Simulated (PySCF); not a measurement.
# The cost of calculations on C7H12

C7H12 (SMILES C=CCC(C)=CC) has 19 atoms, and is taken here as neutral and with spin multiplicity 1. An NMR calculation at the PBE0/pcSseg-1 level (179 basis functions) finished in 23 s in PySCF, on 1 thread of an Arm Neoverse V1. Every run below took under five minutes.

Neighbour distances: C–C 1.32 to 1.51 Å, C–H 1.08 to 1.09 Å. NMR calculations, computed with PySCF 2.14.0 (with in-house routines). Settings: density fitting. Each run used 1 thread of an Arm Neoverse V1.
- OPBE (ANO-RCC-VDZP, 158 functions; also field gradients and a triplet excitation): 2.0 min; mean C shielding 107.2 ppm, mean H shielding 28.51 ppm, HOMO–LUMO gap 4.83 eV
- PBE0 (pcSseg-1, 179 functions): 23 s; mean C shielding 97.8 ppm, mean H shielding 28.54 ppm, HOMO–LUMO gap 6.88 eV

No ratio is drawn from the two times, since the runs differ in settings.

Each time is the wall time of a single run on a host shared with other jobs, which makes it rough. The results hold for the settings shown, and need not be converged.
